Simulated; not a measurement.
# BHTeF at 6 levels of theory: results, times and hardware

BHTeF has 4 atoms, and is taken here as neutral and with spin multiplicity 2. A run at the CCSD(T)/def2-TZVPP level (126 basis functions) took 98 s, on 2 threads of an Arm Neoverse V1.

Neighbour distances: B–Te 1.95 Å, F–H 0.92 Å. No bond of normal length joins HF and BTe, which come within 2.95 Å. Single points, run with an electronic-structure code. Settings: def2-TZVPP (126 functions); unrestricted; core potential. Each one ran with 2 threads of an Arm Neoverse V1.

| Method | Energy (hartree) | Correlation energy (hartree) | Wall time | Notes |
| --- | --- | --- | --- | --- |
| PBE-D4 | −393.14097 | – | 2.5 s |  |
| r²SCAN-D4 | −393.32908 | – | 6.5 s |  |
| B3LYP-D4 | −393.37680 | – | 2.9 s |  |
| PBE0-D4 | −393.15898 | – | 3.0 s |  |
| ωB97M-V | −393.20656 | – | 12 s |  |
| CCSD(T) | −392.48834 | −0.80431 | 98 s | 6 frozen orbitals |

No ratio to PBE-D4 is drawn for the higher levels, because of different settings or searches for a lower state. ⟨S²⟩ of the unrestricted determinant reaches 1.00, against 0.75 for a pure spin state.

The CCSD(T) run was launched with `dft run in.yaml --threads 2 --pin off --events-out ev --progress --plain --max-ram 4352MiB`.

Times are wall-clock times, each measured once on a host shared with other jobs, which makes it rough. The program was a development build of December 2026, and later builds may differ in speed. Unless noted, its times include a search for a lower state from other starts. The results hold for the settings shown, and need not be converged.
